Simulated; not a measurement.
The cost of calculations on C2H7NSi

C2H7NSi (SMILES CC(=N)[SiH3]) has 11 atoms, and is taken here as neutral and with spin multiplicity 1. A run at the CCSD(T)/def2-TZVPP level (233 basis functions) took 7.9 min, on 2 threads of an Arm Neoverse V1. Every run below took under ten minutes.

Neighbour distances include: Si–C 1.90 Å, C–N 1.27 Å, C–C 1.50 Å, Si–H 1.49 Å. Single points, computed with an electronic-structure code. Hardware for each run: 2 threads of an Arm Neoverse V1.

Method     Basis                       Energy (hartree)  Correlation energy (hartree)  HOMO–LUMO gap (eV)  Dipole (D)  Wall time  Notes
BLYP-D4    def2-TZVPP (233 functions)  −424.65581        –                             4.07                –           3.2 s
revPBE-D4  def2-TZVPP (233 functions)  −424.62669        –                             4.05                –           3.0 s
B97M-V     def2-TZVPP (233 functions)  −424.62090        –                             4.71                –           14 s
r²SCAN-D4  def2-TZVPP (233 functions)  −424.59444        –                             4.46                1.53        7.0 s      also forces
BHLYP-D4   def2-TZVPP (233 functions)  −424.62706        –                             9.05                –           4.3 s
HSE06-D4   def2-TZVPP (233 functions)  −424.40559        –                             5.70                –           4.6 s
PBE0-D4    def2-TZVPP (233 functions)  −424.42062        –                             6.49                –           3.8 s
B2PLYP     def2-TZVPP (233 functions)  −424.46189        –                             –                   –           8.0 s      8 frozen orbitals
MP2        def2-QZVPP (451 functions)  −423.95840        −0.71173                      –                   –           33 s       8 frozen orbitals
RPA@PBE    def2-TZVPP (233 functions)  −424.32730        −1.14512                      –                   –           8.0 s      8 frozen orbitals
CCSD(T)    def2-TZVPP (233 functions)  −423.97329        −0.74206                      –                   –           7.9 min    8 frozen orbitals

On like hardware and at like settings, B2PLYP/def2-TZVPP took about 2.5 times as long as BLYP-D4/def2-TZVPP, RPA@PBE/def2-TZVPP about 2.5 times and CCSD(T)/def2-TZVPP about 150 times. No ratio to BLYP-D4/def2-TZVPP is drawn for r²SCAN-D4/def2-TZVPP or MP2/def2-QZVPP, since the runs differ in settings.

The CCSD(T)/def2-TZVPP run was launched with:
    dft run in.yaml --threads 2 --pin off --events-out ev --progress --plain --max-ram 4352MiB

Times are wall-clock times, each measured once on a shared host, where other jobs can slow it. The program was a development build of December 2026, and later builds may differ in speed. Unless noted, its times include a search for a lower state from other starts. Results belong to these settings; their convergence is not shown here.
